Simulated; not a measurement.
# How long does HSE06 take for AuSi127?

The system is a supercell of composition AuSi127 with a charge of −2 per cell. A run at the HSE06 level (128 atoms, 1×1×1 shifted k mesh) finished in 4.4 min, on one NVIDIA GB300 GPU and 8 threads of an Arm Neoverse V2.

Cell: 128 atoms, edges of 15.366 Å, angles of 60°, 20.04 Å³ per atom. Single points with forces, populations and analysis of states, run with an electronic-structure code. Settings: a 1×1×1 shifted k mesh; spin-polarised; symmetry off. Each run used one NVIDIA GB300 GPU and 8 threads of an Arm Neoverse V2.
- r²SCAN (plane waves to 500 eV with PAW): 31 s; gap 0.04 eV, largest force 0.208 eV/Å, net moment 1.06 μB
- HSE06 (plane waves to 420 eV with PAW): 4.4 min; largest force 0.539 eV/Å

No ratio is drawn from the two times, since the runs differ in settings. At one k point in this cell, the results of HSE06 may be off.

The HSE06 run was launched with `dft run in.yaml --threads 8 --pin off --max-ram 118750MiB --runs-dir r --events-out ev --progress --plain --backend cuda --devices 0,`.

Times are wall-clock times, each measured once on a host shared with other jobs, which makes it rough. Other jobs may have used the GPU too. The times of the program are those of a development build of December 2026. With spin, its times can include a search for a lower state. Gaps lie between the cell's highest filled and lowest empty level on the k mesh. The results hold for the settings shown, and need not be converged.
